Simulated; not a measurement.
What PBE and PBE0 cost for InH4O2Cl

InH4O2Cl has 8 atoms, and is taken here as neutral and with spin multiplicity 1. A geometry optimisation at the PBE0/def2-SVP level (92 basis functions) finished in 29 s, on 2 threads of an Arm Neoverse V1. Every run below took under a minute.

Neighbour distances at the start: In–Cl 2.33 Å, In–O 1.98 to 1.99 Å, O–H 0.97 Å, H–H 0.72 Å. No bond of normal length joins InH2O2Cl and H2, which come within 2.22 Å. Geometry optimisation, run with an electronic-structure code. Settings: def2-SVP (92 functions); core potential. PBE0 took 29 s on 2 threads of an Arm Neoverse V1. Result: energy −802.64140 hartree, dipole 1.92 D.

Neighbour distances at the start: In–Cl 2.42 Å, In–O 2.01 Å, O–H 0.98 Å, H–H 0.72 Å. No bond of normal length joins InH2O2Cl and H2, which come within 2.58 Å. Geometry optimisation, run with an electronic-structure code. Settings: def2-SVP (92 functions); core potential. PBE took 15 s on 2 threads of an Arm Neoverse V1. Result: energy −802.60698 hartree, dipole 0.96 D.

The PBE0 run was launched with:
    dft run input.yaml --threads 2 --pin off --max-ram 3072MiB --backend cpu --events-out ev --progress --plain --runs-dir out

Each time is the wall time of a single run on a shared host, where other jobs can slow it. The times of the program are those of a development build of December 2026. Unless noted, its times include a search for a lower state from other starts. Results belong to these settings; their convergence is not shown here.
